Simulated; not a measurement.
# How long does PBE0 take for CH2OSi?

CH2OSi (SMILES C1O[Si]1) has 5 atoms, and is taken here as neutral and with spin multiplicity 3, which need not be its ground state. A run at the PBE0/def2-TZVPD level (138 basis functions) finished in 7.2 s, on 1 thread of an Arm Neoverse V2.

Neighbour distances: Si–O 1.68 Å, Si–C 1.88 Å, C–O 1.48 Å, C–H 1.09 Å. Single point, computed with an electronic-structure code. Settings: def2-TZVPD (138 functions); unrestricted. PBE0 took 7.2 s on 1 thread of an Arm Neoverse V2. Result: energy −403.69333 hartree.

Another geometry was used too. Neighbour distances: Si–O 1.65 Å, Si–C 1.88 Å, C–O 1.46 Å, C–H 1.08 Å. Single point, run with an electronic-structure code. Settings: def2-SVP (56 functions); unrestricted; no search from other starts. r²SCAN-D4 took 2.4 s on 1 thread of an Arm Neoverse V2. Result: energy −403.61021 hartree.

The PBE0/def2-TZVPD run was launched with `dft run input.yaml --threads 1 --pin off --max-ram 2610MiB --events-out events.jsonl --progress --plain --runs-dir runs`.

Times are wall-clock times, each measured once on a host shared with other jobs, which makes it rough. The times of the program are those of a development build of December 2026. Unless noted, its times include a search for a lower state from other starts. The results hold for the settings shown, and need not be converged.
